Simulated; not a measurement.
Pb2O6: results and run times by method

Pb2O6 has 8 atoms, and is taken here as neutral and with spin multiplicity 3, which need not be its ground state. A run at the ωB97/def2-TZVPP level (286 basis functions) took 71 s, on 4 threads of an Arm Neoverse V2. Every run below took under five minutes.

Neighbour distances: Pb–Pb 3.46 Å, Pb–O 2.29 to 2.45 Å, O–O 1.31 to 1.54 Å. Single point, computed with an electronic-structure code. Settings: def2-TZVPP (286 functions); unrestricted; scalar-relativistic; core potential. ωB97 took 71 s on 4 threads of an Arm Neoverse V2. Result: energy −837.29279 hartree.

The starting geometry is the same as above. Geometry optimisation, run with an electronic-structure code. Settings: def2-SVP (136 functions); unrestricted; no search from other starts; core potential. PBE-D4 took 41 s on 4 threads of an Arm Neoverse V2. Result: energy −836.17380 hartree, dipole 1.76 D.

The ωB97/def2-TZVPP run was launched with:
    dft run in.yaml --threads 4 --pin off --events-out ev --progress --plain --max-ram 4787MiB

Each time is the wall time of a single run on a shared host, where other jobs can slow it. The times of the program are those of a development build of December 2026. Unless noted, its times include a search for a lower state from other starts. Results belong to these settings; their convergence is not shown here.
